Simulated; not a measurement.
AlSiH4OBr: results and run times by method

AlSiH4OBr (SMILES [SiH3][O][AlH][Br]) has 8 atoms, and is taken here as neutral and with spin multiplicity 1. A run at the CCSD(T)/def2-TZVPP level (219 basis functions) finished in 92 s, on 4 threads of an Arm Neoverse V2. Every run below took under five minutes.

Neighbour distances include: Al–Br 2.25 Å, Si–O 1.63 Å, Al–O 1.67 Å, Si–H 1.49 Å. Single points, computed with an electronic-structure code. Each one ran with 4 threads of an Arm Neoverse V2.

Method      Basis                       Energy (hartree)  Correlation energy (hartree)  HOMO–LUMO gap (eV)  Dipole (D)  Wall time  Notes
LDA         def2-TZVPP (219 functions)  −3177.57326       –                             5.37                –           1.1 s
BLYP-D4     def2-TZVPP (219 functions)  −3183.94044       –                             5.43                –           1.8 s
B97M-V      def2-TZVPP (219 functions)  −3183.30495       –                             6.04                –           8.5 s
r²SCAN-D4   def2-TZVPP (219 functions)  −3183.81579       –                             6.17                0.83        4.8 s      also forces
HSE06-D4    def2-TZVPP (219 functions)  −3183.29106       –                             6.78                –           3.4 s
PBE0-D4     def2-TZVPP (219 functions)  −3183.30329       –                             7.55                –           3.1 s
r²SCAN0-D4  def2-TZVPP (219 functions)  −3183.79747       –                             7.98                –           5.5 s
B2PLYP      def2-TZVPP (219 functions)  −3183.25415       –                             –                   –           4.7 s      20 frozen orbitals
MP2         def2-QZVPP (406 functions)  −3181.82461       −1.05949                      –                   –           17 s       20 frozen orbitals
RPA@PBE     def2-TZVPP (219 functions)  −3181.79128       −1.15513                      –                   –           4.2 s      20 frozen orbitals
CCSD(T)     def2-TZVPP (219 functions)  −3181.46023       −0.76518                      –                   –           92 s       20 frozen orbitals

On like hardware and at like settings, B2PLYP/def2-TZVPP took about 4.3 times as long as LDA/def2-TZVPP, RPA@PBE/def2-TZVPP about 3.8 times and CCSD(T)/def2-TZVPP about 83 times. No ratio to LDA/def2-TZVPP is drawn for r²SCAN-D4/def2-TZVPP or MP2/def2-QZVPP, since the runs differ in settings.

The CCSD(T)/def2-TZVPP run was launched with:
    dft run in.yaml --threads 4 --pin off --events-out ev --progress --plain --max-ram 10444MiB

Each time is the wall time of a single run on a shared host, where other jobs can slow it. The times of the program are those of a development build of December 2026. Unless noted, its times include a search for a lower state from other starts. Results belong to these settings; their convergence is not shown here.
